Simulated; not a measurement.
# What PBEsol and HSE06 cost for In5Al3N8

The system is a periodic cell of composition In5Al3N8. A run at the HSE06 level (96 atoms, 1×1×1 shifted k mesh) took 34 s, on one NVIDIA GB200 GPU and 8 threads of an Arm Neoverse V2. Every run below took under a minute.

Cell: 96 atoms, space group P1, edges of 10.119, 11.678 and 10.883 Å, angles of 90°, 13.40 Å³ per atom. Single point with forces, populations and analysis of states, run with an electronic-structure code. Settings: plane waves to 420 eV with PAW; a 1×1×1 shifted k mesh; no spin polarisation; symmetry off. HSE06 took 34 s on one NVIDIA GB200 GPU and 8 threads of an Arm Neoverse V2. Result: gap 3.00 eV, largest force 0.150 eV/Å.

Starting cell: 96 atoms, space group P1, edges of 10.128, 11.695 and 10.873 Å, angles of 90°, 13.42 Å³ per atom. Relaxation of the atoms and part of the cell, run with an electronic-structure code. Further output: populations. Settings: plane waves to 420 eV with PAW; a 1×1×1 shifted k mesh; no spin polarisation; symmetry off. PBEsol took 6.5 s on one NVIDIA GB200 GPU and 8 threads of an Arm Neoverse V2. Result: relaxed volume 13.40 Å³/atom, gap 1.91 eV.

The HSE06 run was launched with `dft run in.yaml --threads 8 --pin off --max-ram 118750MiB --runs-dir r --events-out ev --progress --plain --backend cuda --devices 0, --max-vram 170GiB`.

Times are wall-clock times, each measured once on a host shared with other jobs, which makes it rough. Other jobs may have used the GPU too. The times of the program are those of a development build of December 2026. Gaps are read on the k mesh, which can miss the band edges. Results belong to these settings; their convergence is not shown here.
